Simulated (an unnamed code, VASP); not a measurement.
# The cost of calculations on LiRu12

The system is a supercell of composition LiRu12. A relaxation of the atoms at the r²SCAN-D3(BJ) level (13 atoms, 2×2×3 k mesh) needed 15 min in VASP, with 4 MPI ranks on an Intel Xeon Platinum 8488C (Sapphire Rapids).

Starting cell: 13 atoms, edges of 5.400, 8.100 and 4.277 Å, angles of 90°, 90° and 120°, 12.46 Å³ per atom. Relaxation of the atoms, run with VASP 6.6.1. Settings: plane waves to 520 eV with PAW (Li_sv, Ru_pv); a 2×2×3 k mesh; no spin polarisation. r²SCAN-D3(BJ) took 15 min with 4 MPI ranks on an Intel Xeon Platinum 8488C (Sapphire Rapids). Result: no gap.

The time of r²SCAN-D3(BJ) includes a first step with PBE, which took 42 s.

Starting cell: 13 atoms, edges of 5.400, 8.100 and 4.277 Å, angles of 90°, 90° and 120°, 12.46 Å³ per atom. Its atoms' positions may differ from those above. Relaxation of the atoms, computed with the unnamed code. Settings: plane waves to 420 eV with PAW; a 4×3×4 k mesh; no spin polarisation; PBE. Result: no gap.

Each step of the r²SCAN-D3(BJ) run was launched with `mpirun -np 4 vasp_std > vasp.out`.

Each time is the wall time of a single run on a host shared with other jobs, which makes it rough. The 2×2×3 mesh is coarse, and a denser one would cost more. Results belong to these settings; their convergence is not shown here.
